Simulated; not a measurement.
# How long does r²SCAN take for RuAl3?

The system is a crystal of composition RuAl3. A relaxation of cell and atoms at the r²SCAN level (16 atoms, 12×12×4 k mesh) needed 5.2 min, on 1 thread of an Intel Xeon Platinum 8488C (Sapphire Rapids).

Starting cell: 16 atoms, space group P6_3/mmc, edges of 5.459, 5.459 and 8.943 Å, angles of 90°, 90° and 120°, 14.42 Å³ per atom. Relaxations of cell and atoms, run with an electronic-structure code. Settings: a 12×12×4 k mesh; no spin polarisation.

| Method | Basis | Relaxed volume (Å³/atom) | Gap (eV) | Wall time | Hardware |
| --- | --- | --- | --- | --- | --- |
| PBE | PAW, 420 eV | 14.42 | none | 3.9 min | 1 thread, Intel Xeon Platinum 8259CL (Cascade Lake) |
| r²SCAN | PAW, 500 eV | 14.11 | none | 5.2 min | 1 thread, Intel Xeon Platinum 8488C (Sapphire Rapids) |

No ratio is drawn from the two times, since the runs differ in hardware and settings.

The r²SCAN run was launched with `dft run input.yaml --threads 1 --pin off --max-ram 3072MiB --backend cpu --events-out ev --progress --plain --runs-dir out`.

Times are wall-clock times, each measured once on a shared host, where other jobs can slow it. The times of the program are those of a development build of December 2026. The results hold for the settings shown, and need not be converged.
